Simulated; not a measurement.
Timings for CH9N4Nb: PBE, CCSD(T) and more

CH9N4Nb has 15 atoms, and is taken here with a charge of +1 and with spin multiplicity 2. A run at the CCSD(T)/def2-SVP level (146 basis functions) took 15 s, on one NVIDIA H100 GPU and 2 threads of an AMD EPYC 7R13 (Zen 3), building on an earlier run.

Neighbour distances: Nb–N 1.75 to 1.99 Å, C–N 1.42 Å, N–H 1.02 Å, C–H 1.11 Å. Single points, computed with an electronic-structure code. Settings: unrestricted; no search from other starts; core potential.

Method   Basis                      Energy (hartree)  Correlation energy (hartree)  Wall time  Hardware                                            Notes
PBE-D4   def2-TZVP (249 functions)  −319.18641        –                             25 s       2 threads, AMD EPYC 7R13 (Zen 3)                    started from an earlier run
HF       def2-TZVP (249 functions)  −317.19673        –                             22 s       2 threads, AMD EPYC 7R13 (Zen 3)                    started from an earlier run
PBE0-D4  def2-TZVP (249 functions)  −319.13675        –                             30 s       2 threads, AMD EPYC 7R13 (Zen 3)
CCSD(T)  def2-SVP (146 functions)   −318.11068        −1.23100                      15 s       1 × NVIDIA H100 + 2 threads, AMD EPYC 7R13 (Zen 3)  5 frozen orbitals; started from an earlier run

No ratio to PBE-D4/def2-TZVP is drawn for PBE0-D4/def2-TZVP or CCSD(T)/def2-SVP, since the runs differ in hardware or settings. ⟨S²⟩ of the unrestricted determinant reaches 1.14, against 0.75 for a pure spin state. The T1 diagnostic reaches 0.064, so coupled cluster is less dependable here than usual.

The CCSD(T)/def2-SVP run was launched with:
    dft run in.yaml --threads 2 --pin off --events-out ev --progress --plain --max-ram 32768MiB --backend cuda --devices 0, --max-vram 18GiB

Each time is the wall time of a single run on a host shared with other jobs, which makes it rough. Other jobs may have used the GPU too. The program was a development build of December 2026, and later builds may differ in speed. The results hold for the settings shown, and need not be converged.
